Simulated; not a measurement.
# The cost of calculations on CdSnAs2

The system is a crystal of composition CdSnAs2. A run at the HSE06 level (8 atoms, 4×4×4 k mesh) took 5.1 min, on one NVIDIA H100 GPU and 2 threads of an AMD EPYC 7R13 (Zen 3). Every run below took under ten minutes.

Cell: 8 atoms, space group R3m, edges of 14.303 Å, angles of 17.6°, 29.14 Å³ per atom. Single points with forces, stress and bands on a path, computed with an electronic-structure code. Settings: no spin polarisation.
- PBE (plane waves to 420 eV with PAW; 8×8×8 mesh): 59 s on 2 threads of an AMD EPYC 7R13 (Zen 3); no gap, pressure 1.8 GPa, largest force 0.233 eV/Å
- r²SCAN (plane waves to 500 eV with PAW; 8×8×8 mesh): 77 s on 2 threads of an AMD EPYC 7R13 (Zen 3); no gap, pressure 0.0 GPa, largest force 0.083 eV/Å
- HSE06 (plane waves to 420 eV with PAW; 4×4×4 mesh; also fields on a grid): 5.1 min on one NVIDIA H100 GPU and 2 threads of an AMD EPYC 7R13 (Zen 3); no gap, pressure 0.0 GPa, largest force 0.231 eV/Å

No ratio to PBE is drawn for r²SCAN or HSE06, since the runs differ in hardware or settings.

Starting cell: 4 atoms, space group R3m, edges of 7.538 Å, angles of 33.9°, 29.67 Å³ per atom. Relaxations of cell and atoms, run with an electronic-structure code. Settings: a 6×6×6 k mesh; no spin polarisation. Each one ran with 2 threads of an AMD EPYC 7R43 (Zen 3).
- LDA (plane waves to 420 eV with PAW; also fields on a grid): 61 s; relaxed volume 27.26 Å³/atom, no gap
- r²SCAN (plane waves to 500 eV with PAW): 72 s; relaxed volume 28.66 Å³/atom, no gap

No ratio is drawn from the two times, since the runs differ in settings.

The r²SCAN (relaxation) run was launched with `dft run input.yaml --threads 2 --pin off --max-ram 2211MiB --backend cpu --events-out ev --progress --plain --runs-dir out`.

Each time is the wall time of a single run on a host shared with other jobs, which makes it rough. Other jobs may have used the GPU too. The program was a development build of December 2026, and later builds may differ in speed. Results belong to these settings; their convergence is not shown here.
